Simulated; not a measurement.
# How long does CCSD(T) take for CH7Si2?

CH7Si2 (SMILES C[SiH2][SiH2]) has 10 atoms, and is taken here as neutral and with spin multiplicity 2. A run at the CCSD(T)/def2-TZVPP level (213 basis functions) finished in 1.7 min, on 4 threads of an Arm Neoverse V1.

Neighbour distances: Si–Si 2.33 Å, Si–C 1.87 Å, Si–H 1.49 Å, C–H 1.09 Å. Single points, run with an electronic-structure code. Settings: unrestricted. Each run used 4 threads of an Arm Neoverse V1.

| Method | Basis | Energy (hartree) | Correlation energy (hartree) | Dipole (D) | Wall time | Notes |
| --- | --- | --- | --- | --- | --- | --- |
| LDA | def2-TZVPP (213 functions) | −618.53478 | – | – | 1.2 s |  |
| revPBE-D4 | def2-TZVPP (213 functions) | −621.17827 | – | – | 2.3 s |  |
| B97M-V | def2-TZVPP (213 functions) | −621.14225 | – | – | 9.0 s |  |
| r²SCAN-D4 | def2-TZVPP (213 functions) | −621.21083 | – | 1.01 | 4.8 s | also forces |
| HSE06-D4 | def2-TZVPP (213 functions) | −620.98033 | – | – | 3.3 s |  |
| LC-ωPBE | def2-TZVPP (213 functions) | −621.08474 | – | – | 3.0 s |  |
| PBE0-D4 | def2-TZVPP (213 functions) | −620.99725 | – | – | 3.1 s |  |
| PBE-QIDH | def2-TZVPP (213 functions) | −620.81237 | – | – | 4.1 s | 11 frozen orbitals |
| MP2 | def2-QZVPP (407 functions) | −620.27317 | −0.44289 | – | 15 s | 11 frozen orbitals |
| RPA@PBE | def2-TZVPP (213 functions) | −620.57004 | −0.80203 | – | 3.7 s | 11 frozen orbitals |
| CCSD(T) | def2-TZVPP (213 functions) | −620.29802 | −0.48751 | – | 1.7 min | 11 frozen orbitals |

No ratio to LDA/def2-TZVPP is drawn for the higher levels, because of different settings or searches for a lower state.

The CCSD(T)/def2-TZVPP run was launched with `dft run in.yaml --threads 4 --pin off --events-out ev --progress --plain --max-ram 10444MiB`.

Times are wall-clock times, each measured once on a shared host, where other jobs can slow it. The program was a development build of December 2026, and later builds may differ in speed. Unless noted, its times include a search for a lower state from other starts. Results belong to these settings; their convergence is not shown here.
